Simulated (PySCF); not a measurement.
# The cost of calculations on C11H13NO2

C11H13NO2 (SMILES CCC1CN(c2ccccc2)C(=O)O1) has 27 atoms, and is taken here as neutral and with spin multiplicity 1. An NMR calculation at the B3LYP/pcSseg-1 level (303 basis functions) needed 5.5 min in PySCF, on 1 thread of an Intel Xeon Platinum 8259CL (Cascade Lake).

Neighbour distances: C–O 1.20 to 1.42 Å, C–N 1.37 to 1.45 Å, C–C 1.38 to 1.54 Å, C–H 1.08 to 1.10 Å. NMR calculations, computed with PySCF 2.14.0 (with in-house routines). Settings: pcSseg-1 (303 functions); density fitting. Each run used 1 thread of an Intel Xeon Platinum 8259CL (Cascade Lake).

| Method | Mean C shielding (ppm) | Mean H shielding (ppm) | HOMO–LUMO gap (eV) | Wall time | Notes |
| --- | --- | --- | --- | --- | --- |
| PBE | 82.0 | 27.23 | 4.33 | 6.6 min |  |
| B3LYP | 79.2 | 27.44 | 5.87 | 5.5 min |  |
| PBE0 | 85.2 | 27.29 | 6.26 | 5.1 min | also fields on a grid |

No ratio to PBE is drawn for B3LYP or PBE0, because of different settings or possibly different loads on the hosts. A busy host probably lengthened the runs of PBE, B3LYP and PBE0.

Each time is the wall time of a single run on a host shared with other jobs, which makes it rough. The results hold for the settings shown, and need not be converged.
